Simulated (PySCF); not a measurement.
What LDA and M06-2X cost for C5H7O2

C5H7O2 (SMILES O=CC1CC[CH]O1) has 14 atoms, and is taken here as neutral and with spin multiplicity 2. A run at the M06-2X/def2-TZVP level (259 basis functions) took 81 s in PySCF, on 1 thread of an Arm Neoverse V1. Every run below took under five minutes.

Neighbour distances: C–O 1.20 to 1.42 Å, C–C 1.49 to 1.53 Å, C–H 1.09 to 1.12 Å. Single points, computed with PySCF 2.14.0 (with in-house routines). Settings: unrestricted; density fitting. Each run used 1 thread of an Arm Neoverse V1.

Method  Basis                        Energy (hartree)  Dipole (D)  Wall time
LDA     aug-cc-pVDZ (224 functions)  −342.28214        1.22        29 s
M06-2X  def2-TZVP (259 functions)    −345.09754        1.36        81 s

No cost ratio is given, since the runs differ in settings.

Times are wall-clock times, each measured once on a shared host, where other jobs can slow it. Results belong to these settings; their convergence is not shown here.
